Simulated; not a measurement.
What PBE and CCSD(T) cost for Ge3O3

Ge3O3 has 6 atoms, and is taken here as neutral and with spin multiplicity 1. A run at the CCSD(T)/def2-SVP level (138 basis functions) took 33 s, on 4 threads of an Arm Neoverse V1, building on an earlier run.

Neighbour distances: Ge–Ge 2.71 to 2.75 Å, Ge–O 1.64 to 1.95 Å. Single points, run with an electronic-structure code. Settings: no search from other starts; started from an earlier run. Hardware for each run: 4 threads of an Arm Neoverse V1.

Method     Basis                      Energy (hartree)  Correlation energy (hartree)  HOMO–LUMO gap (eV)  Dipole (D)  Wall time  Notes
PBE-D4     def2-TZVP (237 functions)  −6455.67984       –                             1.58                6.03        3.6 s      also forces
revPBE-D4  def2-TZVP (237 functions)  −6456.30245       –                             1.60                –           2.9 s
r²SCAN-D4  def2-TZVP (237 functions)  −6456.68243       –                             1.82                –           6.5 s
PBE0-D4    def2-TZVP (237 functions)  −6455.78647       –                             3.31                –           6.5 s
B2PLYP     def2-TZVP (237 functions)  −6455.58734       –                             –                   –           9.5 s      30 frozen orbitals
CCSD(T)    def2-SVP (138 functions)   −6450.92089       −1.25936                      –                   –           33 s       30 frozen orbitals

No ratio to PBE-D4/def2-TZVP is drawn for the higher levels, since the runs differ in settings.

The CCSD(T)/def2-SVP run was launched with:
    dft run in.yaml --threads 4 --pin off --events-out ev --progress --plain --max-ram 4787MiB

Times are wall-clock times, each measured once on a shared host, where other jobs can slow it. The program was a development build of December 2026, and later builds may differ in speed. The results hold for the settings shown, and need not be converged.
